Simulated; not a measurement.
# Timings for C4H6O3Si: r²SCAN, CCSD(T) and more

C4H6O3Si (SMILES O=C1CCC(=O)[SiH2]O1) has 14 atoms, and is taken here as neutral and with spin multiplicity 1. A run at the CCSD(T)/def2-SVP level (146 basis functions) finished in 9.6 s, on 4 threads of an Intel Xeon 6975P-C (Granite Rapids). Every run below took under ten seconds.

Neighbour distances include: Si–O 1.70 Å, Si–C 1.93 Å, C–O 1.20 to 1.36 Å, C–C 1.52 to 1.54 Å. Single points, run with an electronic-structure code. Hardware for each run: 4 threads of an Intel Xeon 6975P-C (Granite Rapids).
- MP2 (def2-TZVPP, 343 functions; 12 frozen orbitals): 6.3 s; energy −670.13529 hartree, correlation energy −1.43895 hartree
- CCSD(T) (def2-SVP, 146 functions; 12 frozen orbitals): 9.6 s; energy −669.38822 hartree, correlation energy −1.24665 hartree

No ratio is drawn from the two times, since the runs differ in settings.

Another geometry was used too. Neighbour distances include: Si–O 1.64 Å, Si–C 1.93 Å, C–O 1.19 to 1.34 Å, C–C 1.51 to 1.53 Å. Single point, computed with an electronic-structure code. Settings: def2-SVP (146 functions); no search from other starts. r²SCAN-D4 took 1.1 s on 4 threads of an Intel Xeon 6975P-C (Granite Rapids). Result: energy −670.62829 hartree.

The CCSD(T)/def2-SVP run was launched with `dft run input.yaml --threads 4 --pin off --max-ram 7830MiB --events-out events.jsonl --progress --plain --runs-dir runs`.

Each time is the wall time of a single run on a host shared with other jobs, which makes it rough. The program was a development build of December 2026, and later builds may differ in speed. Unless noted, its times include a search for a lower state from other starts. The results hold for the settings shown, and need not be converged.
